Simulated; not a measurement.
# What HF and r²SCAN cost for C3H9SSb

C3H9SSb (SMILES CCC.[S]=[SbH]) has 14 atoms, and is taken here as neutral and with spin multiplicity 1. A run at the r²SCAN-D4/def2-SVP level (131 basis functions) needed 3.6 s, on 2 threads of an Arm Neoverse V1. Every run below took under ten seconds.

Neighbour distances: Sb–S 2.24 Å, C–C 1.52 Å, Sb–H 1.77 Å, C–H 1.09 Å. No bond of normal length joins C3H8 and SbHS, which come within 2.92 Å. Single points, run with an electronic-structure code. Each run used 2 threads of an Arm Neoverse V1.

| Method | Basis | Energy (hartree) | Wall time | Notes |
| --- | --- | --- | --- | --- |
| r²SCAN-D4 | def2-SVP (131 functions) | −757.94204 | 3.6 s | no search from other starts; core potential |
| HF | STO-3G (60 functions) | −6761.95422 | 0.71 s |  |

No cost ratio is given, since the runs differ in settings.

The r²SCAN-D4/def2-SVP run was launched with `dft run input.yaml --threads 2 --pin off --max-ram 4350MiB --events-out events.jsonl --progress --plain --runs-dir runs`.

Times are wall-clock times, each measured once on a shared host, where other jobs can slow it. The times of the program are those of a development build of December 2026. Unless noted, its times include a search for a lower state from other starts. Results belong to these settings; their convergence is not shown here.
